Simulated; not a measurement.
InGaNHF at 2 levels of theory: results, times and hardware

InGaNHF (SMILES [F][Ga+][NH][In]) has 5 atoms, and is taken here with a charge of +1 and with spin multiplicity 3, which need not be its ground state. A run at the PBE0/def2-TZVPD level (196 basis functions) took 90 s, on 1 thread of an Intel Xeon at 2.5 GHz (Skylake/Cascade Lake).

Neighbour distances: In–N 2.34 Å, Ga–F 1.71 Å, Ga–N 1.75 Å, N–H 1.03 Å. Single point, computed with an electronic-structure code. Settings: def2-TZVPD (196 functions); unrestricted; core potential. PBE0 took 90 s on 1 thread of an Intel Xeon at 2.5 GHz (Skylake/Cascade Lake). Result: energy −2269.54267 hartree.

Another geometry was used too. Neighbour distances: In–N 2.53 Å, Ga–F 1.82 Å, Ga–N 2.20 Å, N–H 1.03 Å. Single point, run with an electronic-structure code. Settings: def2-SVP (91 functions); unrestricted; no search from other starts; core potential. r²SCAN-D4 took 7.5 s on 1 thread of an Intel Xeon at 2.5 GHz (Skylake/Cascade Lake). Result: energy −2269.54028 hartree.

The PBE0/def2-TZVPD run was launched with:
    dft run input.yaml --threads 1 --pin off --max-ram 2610MiB --events-out events.jsonl --progress --plain --runs-dir runs

Each time is the wall time of a single run on a host shared with other jobs, which makes it rough. The times of the program are those of a development build of December 2026. Unless noted, its times include a search for a lower state from other starts. The results hold for the settings shown, and need not be converged.
